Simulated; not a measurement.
# C2H4OSi at 11 levels of theory: results, times and hardware

C2H4OSi (SMILES O=C1C[SiH2]1) has 8 atoms, and is taken here as neutral and with spin multiplicity 1. A run at the CCSD(T)/def2-TZVPP level (191 basis functions) needed 53 s, on 2 threads of an Arm Neoverse V1.

Neighbour distances include: Si–C 1.88 to 1.90 Å, C–O 1.19 Å, C–C 1.50 Å, Si–H 1.48 Å. Single points, run with an electronic-structure code. Each one ran with 2 threads of an Arm Neoverse V1.

| Method | Basis | Energy (hartree) | Correlation energy (hartree) | HOMO–LUMO gap (eV) | Dipole (D) | Wall time | Notes |
| --- | --- | --- | --- | --- | --- | --- | --- |
| BLYP-D4 | def2-TZVPP (191 functions) | −443.29769 | – | 2.50 | – | 2.0 s |  |
| revPBE-D4 | def2-TZVPP (191 functions) | −443.24741 | – | 2.46 | – | 2.0 s |  |
| B97M-V | def2-TZVPP (191 functions) | −443.23541 | – | 3.03 | – | 9.5 s |  |
| r²SCAN-D4 | def2-TZVPP (191 functions) | −443.21990 | – | 2.84 | 2.67 | 5.5 s | also forces |
| HSE06-D4 | def2-TZVPP (191 functions) | −443.02019 | – | 4.00 | – | 3.2 s |  |
| PBE0-D4 | def2-TZVPP (191 functions) | −443.03483 | – | 4.79 | – | 2.9 s |  |
| r²SCAN0-D4 | def2-TZVPP (191 functions) | −443.19078 | – | 5.04 | – | 5.5 s |  |
| B2PLYP | def2-TZVPP (191 functions) | −443.08711 | – | – | – | 5.5 s | 8 frozen orbitals |
| MP2 | def2-QZVPP (361 functions) | −442.57976 | −0.71757 | – | – | 18 s | 8 frozen orbitals |
| RPA@PBE | def2-TZVPP (191 functions) | −442.89506 | −1.10154 | – | – | 6.5 s | 8 frozen orbitals |
| CCSD(T) | def2-TZVPP (191 functions) | −442.57630 | −0.72994 | – | – | 53 s | 8 frozen orbitals |

On like hardware and at like settings, B2PLYP/def2-TZVPP took about 2.8 times as long as BLYP-D4/def2-TZVPP, RPA@PBE/def2-TZVPP about 3.3 times and CCSD(T)/def2-TZVPP about 27 times. No ratio to BLYP-D4/def2-TZVPP is drawn for r²SCAN-D4/def2-TZVPP or MP2/def2-QZVPP, since the runs differ in settings.

The CCSD(T)/def2-TZVPP run was launched with `dft run in.yaml --threads 2 --pin off --events-out ev --progress --plain --max-ram 4352MiB`.

Each time is the wall time of a single run on a shared host, where other jobs can slow it. The times of the program are those of a development build of December 2026. Unless noted, its times include a search for a lower state from other starts. Results belong to these settings; their convergence is not shown here.
